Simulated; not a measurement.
# What LDA and CCSD(T) cost for C8H7F3

C8H7F3 (SMILES FC(F)(F)Cc1ccccc1) has 18 atoms, and is taken here as neutral and with spin multiplicity 1. A run at the CCSD(T)/def2-TZVPP level (439 basis functions) took 54 s, on one NVIDIA H100 GPU and 4 threads of an AMD EPYC 7R13 (Zen 3). Every run below took under a minute.

Neighbour distances: C–F 1.34 Å, C–C 1.39 to 1.51 Å, C–H 1.08 to 1.09 Å. Single points, computed with an electronic-structure code. Each one ran with one NVIDIA H100 GPU and 4 threads of an AMD EPYC 7R13 (Zen 3).

| Method | Basis | Energy (hartree) | Correlation energy (hartree) | HOMO–LUMO gap (eV) | Dipole (D) | Wall time | Notes |
| --- | --- | --- | --- | --- | --- | --- | --- |
| LDA | def2-TZVPP (439 functions) | −604.13441 | – | 4.98 | – | 4.3 s |  |
| BLYP-D4 | def2-TZVPP (439 functions) | −608.74287 | – | 4.98 | – | 7.5 s |  |
| B97M-V | def2-TZVPP (439 functions) | −608.77897 | – | 5.41 | – | 7.5 s |  |
| r²SCAN-D4 | def2-TZVPP (439 functions) | −608.57089 | – | 5.37 | 2.20 | 7.5 s | also forces |
| HSE06-D4 | def2-TZVPP (439 functions) | −608.19660 | – | 6.14 | – | 9.0 s |  |
| LC-ωPBE | def2-TZVPP (439 functions) | −608.47952 | – | 11.51 | – | 7.0 s |  |
| PBE0-D4 | def2-TZVPP (439 functions) | −608.22696 | – | 6.91 | – | 7.0 s |  |
| PBE-QIDH | def2-TZVPP (439 functions) | −608.12625 | – | – | – | 6.0 s | 11 frozen orbitals |
| MP2 | def2-QZVPP (837 functions) | −607.79513 | −2.16159 | – | – | 10 s | 11 frozen orbitals |
| RPA@PBE | def2-TZVPP (439 functions) | −608.59972 | −3.10267 | – | – | 7.5 s | 11 frozen orbitals |
| CCSD(T) | def2-TZVPP (439 functions) | −607.73533 | −2.12718 | – | – | 54 s | 11 frozen orbitals |

No ratio to LDA/def2-TZVPP is drawn for the higher levels, because of different settings or a GPU on a shared host.

The CCSD(T)/def2-TZVPP run was launched with `dft run in.yaml --threads 4 --pin off --events-out ev --progress --plain --max-ram 66560MiB --backend cuda --devices 0, --max-vram 37GiB`.

Each time is the wall time of a single run on a shared host, where other jobs can slow it. Other jobs may have used the GPU too. The times of the program are those of a development build of December 2026. Unless noted, its times include a search for a lower state from other starts. The results hold for the settings shown, and need not be converged.
